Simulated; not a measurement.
# C3H4ClFNa: results and run times by method

C3H4ClFNa has 10 atoms, and is taken here with a charge of +1 and with spin multiplicity 1. A run at the r²SCAN-D4/def2-SVP level (109 basis functions) needed 2.8 s, on 2 threads of an Arm Neoverse V1. Every run below took under ten seconds.

Neighbour distances include: Na–Cl 2.56 Å, C–Cl 1.74 Å, Na–F 2.02 Å, C–F 1.39 Å. Single points, computed with an electronic-structure code. Each one ran with 2 threads of an Arm Neoverse V1.

| Method | Basis | Energy (hartree) | Wall time | Notes |
| --- | --- | --- | --- | --- |
| r²SCAN-D4 | def2-SVP (109 functions) | −838.31384 | 2.8 s | no search from other starts |
| HF | STO-3G (42 functions) | −826.96401 | 0.20 s |  |

No ratio is drawn from the two times, since the runs differ in settings.

The r²SCAN-D4/def2-SVP run was launched with `dft run input.yaml --threads 2 --pin off --max-ram 4350MiB --events-out events.jsonl --progress --plain --runs-dir runs`.

Times are wall-clock times, each measured once on a shared host, where other jobs can slow it. The times of the program are those of a development build of December 2026. Unless noted, its times include a search for a lower state from other starts. Results belong to these settings; their convergence is not shown here.
